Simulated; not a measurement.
# The cost of calculations on C2H2BS

C2H2BS has 6 atoms, and is taken here as neutral and with spin multiplicity 2. A geometry optimisation at the PBE0-D4/def2-SVP level (70 basis functions) took 26 s, on 2 threads of an Arm Neoverse V1. Every run below took under a minute.

Neighbour distances at the start: C–S 1.57 Å, B–C 1.40 to 1.42 Å, C–H 1.08 Å, B–H 1.17 Å. Geometry optimisation, run with an electronic-structure code. Settings: def2-SVP (70 functions); unrestricted. PBE0-D4 took 26 s on 2 threads of an Arm Neoverse V1. Result: energy −499.89246 hartree, dipole 0.34 D.

Neighbour distances at the start: C–S 1.54 Å, B–C 1.41 Å, C–H 1.09 Å, B–H 1.15 Å. Geometry optimisation, computed with an electronic-structure code. Settings: def2-SVP (70 functions); unrestricted. PBE-D4 took 35 s on 2 threads of an Arm Neoverse V1. Result: energy −499.86962 hartree, dipole 0.82 D.

The PBE0-D4 run was launched with `dft run input.yaml --threads 2 --pin off --max-ram 3072MiB --backend cpu --events-out ev --progress --plain --runs-dir out`.

Each time is the wall time of a single run on a shared host, where other jobs can slow it. The program was a development build of December 2026, and later builds may differ in speed. Unless noted, its times include a search for a lower state from other starts. Results belong to these settings; their convergence is not shown here.
